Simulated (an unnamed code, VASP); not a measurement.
What HSE06 cost for Pb31Te33

The system is a supercell of composition Pb31Te33 with a charge of +2 per cell. A run at the HSE06 level (64 atoms, 1×1×1 shifted k mesh) finished in 63 s in the unnamed code, on one NVIDIA GB200 GPU and 8 threads of an Arm Neoverse V2.

Cell: 64 atoms, edges of 12.880 Å, angles of 90°, 33.39 Å³ per atom. Single point with forces, populations and analysis of states, run with the unnamed code. Settings: plane waves to 420 eV with PAW; a 1×1×1 shifted k mesh; no spin polarisation; symmetry off. HSE06 took 63 s on one NVIDIA GB200 GPU and 8 threads of an Arm Neoverse V2. Result: largest force 0.208 eV/Å.

At one k point in this cell, the results of HSE06 may be off.

The cell is the same as above. Single point with forces and stress, computed with VASP 6.6.1. Settings: plane waves to 400 eV with PAW (Pb_d, Te); a 1×1×1 shifted k mesh; no spin polarisation; symmetry off. PBEsol result: largest force 0.033 eV/Å.

The HSE06 run was launched with:
    dft run in.yaml --threads 8 --pin off --max-ram 118750MiB --runs-dir r --events-out ev --progress --plain --backend cuda --devices 0, --max-vram 170GiB

Each time is the wall time of a single run on a shared host, where other jobs can slow it. Other jobs may have used the GPU too. The unnamed code was a development build of December 2026, and later builds may differ in speed. Results belong to these settings; their convergence is not shown here.
